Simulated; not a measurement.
CmSi2: results and run times by method

The system is a crystal of composition CmSi2. A run at the HSE06 level (3 atoms, 6×6×6 k mesh) took 97 s, on 2 threads of an Arm Neoverse V1, building on an earlier run.

Cell: 3 atoms, space group Fm-3m, edges of 4.725 Å, angles of 60°, 24.87 Å³ per atom. Single points with forces, stress and populations, run with an electronic-structure code. Settings: plane waves to 420 eV with PAW. Each one ran with 2 threads of an Arm Neoverse V1.

Method  k mesh  Gap (eV)  Pressure (GPa)  Net moment (μB)  Wall time  Notes
PBE+U   8×8×8   none      −4.5            –                4.8 s      U = 4 eV on Cm; no spin polarisation
HSE06   6×6×6   none      −2.2            6.76             97 s       spin-polarised; started from an earlier run; also fields on a grid

No cost ratio is given, since the runs differ in settings.

The HSE06 run was launched with:
    dft run input.yaml --threads 2 --pin off --max-ram 3072MiB --backend cpu --events-out ev --progress --plain --runs-dir out

Times are wall-clock times, each measured once on a host shared with other jobs, which makes it rough. The times of the program are those of a development build of December 2026. With spin, its times can include a search for a lower state. Some runs may not have reached the lowest state. Results belong to these settings; their convergence is not shown here.
